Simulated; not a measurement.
# C4H8FGa at 3 levels of theory: results, times and hardware

C4H8FGa (SMILES C=[CH][Ga]([CH3])[CH2]F) has 14 atoms, and is taken here as neutral and with spin multiplicity 1. A run at the CCSD(T)/def2-SVP level (142 basis functions) finished in 18 s, on 2 threads of an Intel Xeon 6975P-C (Granite Rapids). Every run below took under a minute.

Neighbour distances: Ga–C 1.96 to 1.99 Å, C–F 1.38 Å, C–C 1.34 Å, C–H 1.10 to 1.11 Å. Single points, computed with an electronic-structure code. Each run used 2 threads of an Intel Xeon 6975P-C (Granite Rapids).

| Method | Basis | Energy (hartree) | Correlation energy (hartree) | Wall time | Notes |
| --- | --- | --- | --- | --- | --- |
| MP2 | def2-TZVPP (315 functions) | −2180.02985 | −1.15185 | 8.1 s | 14 frozen orbitals |
| CCSD(T) | def2-SVP (142 functions) | −2179.35367 | −1.02410 | 18 s | 14 frozen orbitals |

No cost ratio is given, since the runs differ in settings.

Another geometry was used too. Neighbour distances: Ga–C 2.02 to 2.05 Å, C–F 1.46 Å, C–C 1.33 Å, C–H 1.08 to 1.09 Å. Single point, run with an electronic-structure code. Settings: def2-SVP (142 functions); no search from other starts. r²SCAN-D4 took 1.7 s on 2 threads of an Intel Xeon 6975P-C (Granite Rapids). Result: energy −2181.29058 hartree, HOMO–LUMO gap 4.59 eV.

The CCSD(T)/def2-SVP run was launched with `dft run input.yaml --threads 2 --pin off --max-ram 5220MiB --events-out events.jsonl --progress --plain --runs-dir runs`.

Each time is the wall time of a single run on a shared host, where other jobs can slow it. The program was a development build of December 2026, and later builds may differ in speed. Unless noted, its times include a search for a lower state from other starts. Results belong to these settings; their convergence is not shown here.
